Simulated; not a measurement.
# AlSiH3SeF: results and run times by method

AlSiH3SeF has 7 atoms, and is taken here as neutral and with spin multiplicity 2. A run at the r²SCAN-D4/def2-SVP level (97 basis functions) needed 3.6 s, on 2 threads of an Arm Neoverse V2. Every run below took under ten seconds.

Neighbour distances include: Si–Se 2.29 Å, Al–Se 2.44 Å, Al–Si 2.49 Å, Al–F 1.65 Å. No bond of normal length joins AlSiHSeF, H and H, which come within 0.82 Å. Single points, computed with an electronic-structure code. Settings: unrestricted. Hardware for each run: 2 threads of an Arm Neoverse V2.

| Method | Basis | Energy (hartree) | Wall time | Notes |
| --- | --- | --- | --- | --- |
| r²SCAN-D4 | def2-SVP (97 functions) | −3034.51794 | 3.6 s | no search from other starts |
| HF | STO-3G (44 functions) | −2997.92027 | 1.0 s |  |

No cost ratio is given, since the runs differ in settings.

The r²SCAN-D4/def2-SVP run was launched with `dft run input.yaml --threads 2 --pin off --max-ram 4350MiB --events-out events.jsonl --progress --plain --runs-dir runs`.

Each time is the wall time of a single run on a shared host, where other jobs can slow it. The program was a development build of December 2026, and later builds may differ in speed. Unless noted, its times include a search for a lower state from other starts. The results hold for the settings shown, and need not be converged.
